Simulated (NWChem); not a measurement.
# The cost of calculations on C2HBrF2

C2HBrF2 (SMILES FC=C(F)Br) has 6 atoms, and is taken here as neutral and with spin multiplicity 1. A run at the PBE0/def2-SVP level (93 basis functions) needed 19 s in NWChem, on 1 thread of an Intel Xeon Platinum 8375C (Ice Lake).

Neighbour distances: C–Br 1.86 Å, C–F 1.32 to 1.33 Å, C–C 1.32 Å, C–H 1.08 Å. Single points with forces, computed with NWChem 7.3.0. Settings: def2-SVP (93 functions). Hardware for each run: 1 thread of an Intel Xeon Platinum 8375C (Ice Lake).

| Method | Energy (hartree) | HOMO–LUMO gap (eV) | Dipole (D) | Wall time |
| --- | --- | --- | --- | --- |
| HF | −2847.01310 | – | 2.08 | 22 s |
| PBE0 | −2849.50119 | 7.35 | 1.55 | 19 s |

No ratio is drawn from the two times, since the runs differ in settings.

The PBE0 run was launched with `nwchem c2hbrf2.nw > c2hbrf2.out`.

Times are wall-clock times, each measured once on a host shared with other jobs, which makes it rough. Results belong to these settings; their convergence is not shown here.
